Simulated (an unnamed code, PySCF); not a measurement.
# What CCSD(T) cost for C6H7N

C6H7N (SMILES [H]N=CC1=CC=CC1) has 14 atoms, and is taken here as neutral and with spin multiplicity 1. A run at the CCSD(T)/def2-SVP level (133 basis functions) needed 19 s in the unnamed code, on 4 threads of an Arm Neoverse V1.

Neighbour distances: C–N 1.27 Å, C–C 1.34 to 1.50 Å, N–H 1.02 Å, C–H 1.07 to 1.10 Å. NMR calculations, computed with PySCF 2.14.0 (with in-house routines). Settings: pcSseg-1 (154 functions); density fitting.
- revPBE: mean C shielding 52.1 ppm, mean H shielding 24.98 ppm, HOMO–LUMO gap 3.09 eV
- PBE0 (also field gradients, a triplet excitation and fields on a grid): mean C shielding 52.7 ppm, mean H shielding 24.91 ppm, HOMO–LUMO gap 4.90 eV

Another geometry was used too. Neighbour distances: C–N 1.29 Å, C–C 1.37 to 1.51 Å, N–H 1.04 Å, C–H 1.10 to 1.11 Å. Single points, run with the unnamed code. Hardware for each run: 4 threads of an Arm Neoverse V1.
- MP2 (def2-TZVPP, 315 functions; 7 frozen orbitals): 7.5 s; energy −286.94117 hartree, correlation energy −1.16044 hartree
- CCSD(T) (def2-SVP, 133 functions; 7 frozen orbitals): 19 s; energy −286.51402 hartree, correlation energy −1.04998 hartree

No cost ratio is given, since the runs differ in settings.

Another geometry was used too. Neighbour distances: C–N 1.27 Å, C–C 1.34 to 1.50 Å, N–H 1.02 Å, C–H 1.07 to 1.09 Å. Single point, computed with the unnamed code. Settings: def2-SVP (133 functions); no search from other starts. r²SCAN-D4 took 1.7 s on 4 threads of an Arm Neoverse V1. Result: energy −287.16922 hartree.

The CCSD(T)/def2-SVP run was launched with `dft run input.yaml --threads 4 --pin off --max-ram 8700MiB --events-out events.jsonl --progress --plain --runs-dir runs`.

Times are wall-clock times, each measured once on a shared host, where other jobs can slow it. The times of the unnamed code are those of a development build of December 2026. Unless noted, its times include a search for a lower state from other starts. The results hold for the settings shown, and need not be converged.
